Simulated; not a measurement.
# What PBE and CCSDT(Q) cost for AlBH5

AlBH5 has 7 atoms, and is taken here as neutral and with spin multiplicity 2. A run at the CCSDT(Q)/cc-pVDZ level (57 basis functions) finished in 54 s, on 1 thread of an AMD EPYC 9R14 (Zen 4). Every run below took under a minute.

Neighbour distances: Al–H 1.59 Å, B–H 1.19 to 1.28 Å. No bond of normal length joins AlH2 and BH3, which come within 2.26 Å. The geometry need not be a minimum. Single points, computed with an electronic-structure code. Settings: cc-pVDZ (57 functions). Hardware for each run: 1 thread of an AMD EPYC 9R14 (Zen 4).

| Method | Energy (hartree) | Correlation energy (hartree) | Wall time | Notes |
| --- | --- | --- | --- | --- |
| PBE | −269.93700 | – | 4.9 s | unrestricted |
| revPBE | −270.07992 | – | 6.0 s | unrestricted |
| r²SCAN | −270.08507 | – | 10 s | unrestricted |
| HF | −269.38920 | – | 0.57 s | unrestricted |
| B3LYP | −270.17456 | – | 3.7 s | unrestricted |
| PBE0 | −269.97819 | – | 2.9 s | unrestricted |
| ωB97M-V | −270.07852 | – | 12 s | unrestricted |
| B2PLYP | −269.97457 | – | 4.8 s | 6 frozen orbitals; unrestricted |
| MP2 | −269.54310 | −0.15391 | 0.81 s | 6 frozen orbitals; unrestricted |
| RPA@PBE | −269.72791 | −0.35523 | 8.0 s | 6 frozen orbitals; unrestricted |
| SC-NEVPT2(3,3) | −269.54270 | – | 1.5 s | frozen core; restricted open-shell |
| CCSD(T) | −269.59061 | −0.20141 | 3.0 s | 6 frozen orbitals; unrestricted |
| CCSDT(Q) | −269.59164 | −0.20244 | 54 s | 6 frozen orbitals; unrestricted |

No ratio to PBE is drawn for the higher levels, because of different settings or searches for a lower state. CCSDT(Q) lies 1.03 millihartree below CCSD(T).

The CCSDT(Q) run was launched with `dft run in.yaml --threads 1 --pin off --events-out ev --progress --plain --max-ram 2393MiB`.

Times are wall-clock times, each measured once on a host shared with other jobs, which makes it rough. The times of the program are those of a development build of December 2026. Unless noted, its times include a search for a lower state from other starts. The results hold for the settings shown, and need not be converged.
